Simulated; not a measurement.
# Timings for CH3CuOS: HF and r²SCAN

CH3CuOS has 7 atoms, and is taken here as neutral and with spin multiplicity 1. A run at the r²SCAN-D4/def2-SVP level (92 basis functions) took 1.1 s, on 2 threads of an Intel Xeon 6975P-C (Granite Rapids). Every run below took under ten seconds.

Neighbour distances include: Cu–S 2.26 Å, Cu–C 2.28 Å, C–S 1.85 Å, C–O 1.19 Å. Single points, run with an electronic-structure code. Each run used 2 threads of an Intel Xeon 6975P-C (Granite Rapids).

| Method | Basis | Energy (hartree) | HOMO–LUMO gap (eV) | Wall time | Notes |
| --- | --- | --- | --- | --- | --- |
| r²SCAN-D4 | def2-SVP (92 functions) | −2153.27052 | 2.92 | 1.1 s | no search from other starts |
| HF | STO-3G (40 functions) | −2126.29117 | – | 1.1 s |  |

No cost ratio is given, since the runs differ in settings.

The r²SCAN-D4/def2-SVP run was launched with `dft run input.yaml --threads 2 --pin off --max-ram 4350MiB --events-out events.jsonl --progress --plain --runs-dir runs`.

Times are wall-clock times, each measured once on a host shared with other jobs, which makes it rough. The program was a development build of December 2026, and later builds may differ in speed. Unless noted, its times include a search for a lower state from other starts. Results belong to these settings; their convergence is not shown here.
